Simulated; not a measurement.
# How long does PBE0 take for SiBr2Cl2?

SiBr2Cl2 (SMILES Cl[Si](Cl)(Br)Br) has 5 atoms, and is taken here as neutral and with spin multiplicity 3, which need not be its ground state. A run at the PBE0/def2-TZVPD level (249 basis functions) needed 3.9 min, on 2 threads of an Arm Neoverse V1.

Neighbour distances: Si–Br 2.20 Å, Si–Cl 2.04 Å. Single point, computed with an electronic-structure code. Settings: def2-TZVPD (249 functions); unrestricted. PBE0 took 3.9 min on 2 threads of an Arm Neoverse V1. Result: energy −6357.22053 hartree.

Another geometry was used too. Neighbour distances: Si–Br 2.20 Å, Si–Cl 2.01 Å. Single point, computed with an electronic-structure code. Settings: def2-SVP (118 functions); unrestricted; no search from other starts. r²SCAN-D4 took 6.6 s on 2 threads of an Arm Neoverse V1. Result: energy −6357.08544 hartree.

The PBE0/def2-TZVPD run was launched with `dft run input.yaml --threads 2 --pin off --max-ram 5220MiB --events-out events.jsonl --progress --plain --runs-dir runs`.

Each time is the wall time of a single run on a host shared with other jobs, which makes it rough. The program was a development build of December 2026, and later builds may differ in speed. Unless noted, its times include a search for a lower state from other starts. Results belong to these settings; their convergence is not shown here.
